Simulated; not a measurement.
# C6H9F2 at 3 levels of theory: results, times and hardware

C6H9F2 (SMILES C=C([C+](C)C)C(F)F) has 17 atoms, and is taken here with a charge of +1 and with spin multiplicity 1. A run at the CCSD(T)/def2-SVP level (157 basis functions) needed 67 s, on 4 threads of an Arm Neoverse V1.

Neighbour distances: C–F 1.34 Å, C–C 1.36 to 1.52 Å, C–H 1.09 to 1.11 Å. Single points, computed with an electronic-structure code. Each run used 4 threads of an Arm Neoverse V1.

| Method | Basis | Energy (hartree) | Correlation energy (hartree) | Wall time | Notes |
| --- | --- | --- | --- | --- | --- |
| MP2 | def2-TZVPP (374 functions) | −432.66389 | −1.45437 | 13 s | 8 frozen orbitals |
| CCSD(T) | def2-SVP (157 functions) | −431.96697 | −1.26255 | 67 s | 8 frozen orbitals |

No cost ratio is given, since the runs differ in settings.

Another geometry was used too. Neighbour distances: C–F 1.34 to 1.35 Å, C–C 1.35 to 1.53 Å, C–H 1.08 to 1.10 Å. Single point, run with an electronic-structure code. Settings: def2-SVP (157 functions); no search from other starts. r²SCAN-D4 took 2.1 s on 4 threads of an Arm Neoverse V1. Result: energy −432.86758 hartree.

The CCSD(T)/def2-SVP run was launched with `dft run input.yaml --threads 4 --pin off --max-ram 7830MiB --events-out events.jsonl --progress --plain --runs-dir runs`.

Each time is the wall time of a single run on a host shared with other jobs, which makes it rough. The program was a development build of December 2026, and later builds may differ in speed. Unless noted, its times include a search for a lower state from other starts. Results belong to these settings; their convergence is not shown here.
